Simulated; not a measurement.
# Timings for SnGe2: PBE, CCSD(T) and more

SnGe2 has 3 atoms, and is taken here as neutral and with spin multiplicity 1. A run at the CCSD(T)/def2-TZVPP level (146 basis functions) needed 23 s, on 4 threads of an Arm Neoverse V1, building on an earlier run. Every run below took under a minute.

Neighbour distances: Sn–Ge 2.47 to 3.23 Å, Ge–Ge 2.29 Å. Single points, run with an electronic-structure code. Settings: no search from other starts; core potential; started from an earlier run. Each one ran with 4 threads of an Arm Neoverse V1.

| Method | Basis | Energy (hartree) | Correlation energy (hartree) | HOMO–LUMO gap (eV) | Wall time | Notes |
| --- | --- | --- | --- | --- | --- | --- |
| PBE-D4 | def2-TZVP (146 functions) | −4367.70219 | – | 1.23 | 1.1 s |  |
| r²SCAN-D4 | def2-TZVP (146 functions) | −4368.37310 | – | 1.42 | 2.9 s |  |
| BHLYP-D4 | def2-TZVP (146 functions) | −4368.20354 | – | 4.00 | 2.4 s |  |
| r²SCAN0-D4 | def2-TZVP (146 functions) | −4368.29908 | – | 2.75 | 3.6 s |  |
| ωB97X-V | def2-TZVP (146 functions) | −4367.87847 | – | 6.28 | 5.5 s |  |
| PBE-QIDH | def2-TZVP (146 functions) | −4366.92654 | – | – | 3.6 s | 22 frozen orbitals |
| MP2 | def2-TZVP (146 functions) | −4364.84582 | −0.77932 | – | 2.2 s | 22 frozen orbitals |
| RPA@PBE | def2-TZVP (146 functions) | −4365.11209 | −1.10965 | – | 3.1 s | 22 frozen orbitals |
| CCSD(T) | def2-TZVPP (146 functions) | −4364.86393 | −0.79743 | – | 23 s | 22 frozen orbitals |

No ratio to PBE-D4/def2-TZVP is drawn for the higher levels, because of different settings or a start from an earlier run.

The CCSD(T)/def2-TZVPP run was launched with `dft run in.yaml --threads 4 --pin off --events-out ev --progress --plain --max-ram 3916MiB`.

Each time is the wall time of a single run on a shared host, where other jobs can slow it. The times of the program are those of a development build of December 2026. Results belong to these settings; their convergence is not shown here.
